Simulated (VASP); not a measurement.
# The cost of calculations on BC20H8F3

The system is a slab of composition BC20H8F3. A run at the r²SCAN level (32 atoms, 3×3×1 k mesh) finished in 15 min in VASP, with 1 MPI rank on an AMD EPYC (Zen 5).

Cell: 32 atoms, edges of 5.049, 5.049 and 18.165 Å, angles of 90°. Single point with forces and stress, computed with VASP 6.6.1. Settings: plane waves to 520 eV with PAW (B, C, F, H); a 2×2×1 k mesh; no spin polarisation. PBEsol took 5.0 min with 1 MPI rank on an AMD EPYC (Zen 5). Result: gap 0.94 eV, largest force 8.924 eV/Å.

The forces show that the atoms are well away from equilibrium.

Another structure of this composition: 32 atoms, edges of 5.049, 5.049 and 16.165 Å, angles of 90°. Single point with forces and stress, computed with VASP 6.6.1. Settings: plane waves to 580 eV with PAW (B, C, F, H); a 3×3×1 k mesh; no spin polarisation. r²SCAN took 15 min with 1 MPI rank on an AMD EPYC (Zen 5). Result: gap 1.02 eV, largest force 9.027 eV/Å.

The forces show that the atoms are well away from equilibrium. The time of r²SCAN includes a first step with PBE, which took 5.0 min.

Each step of the r²SCAN run was launched with `mpirun -np 1 vasp_std > vasp.out`.

Each time is the wall time of a single run on a host shared with other jobs, which makes it rough. Gaps lie between the cell's highest filled and lowest empty level on the k mesh. Results belong to these settings; their convergence is not shown here.
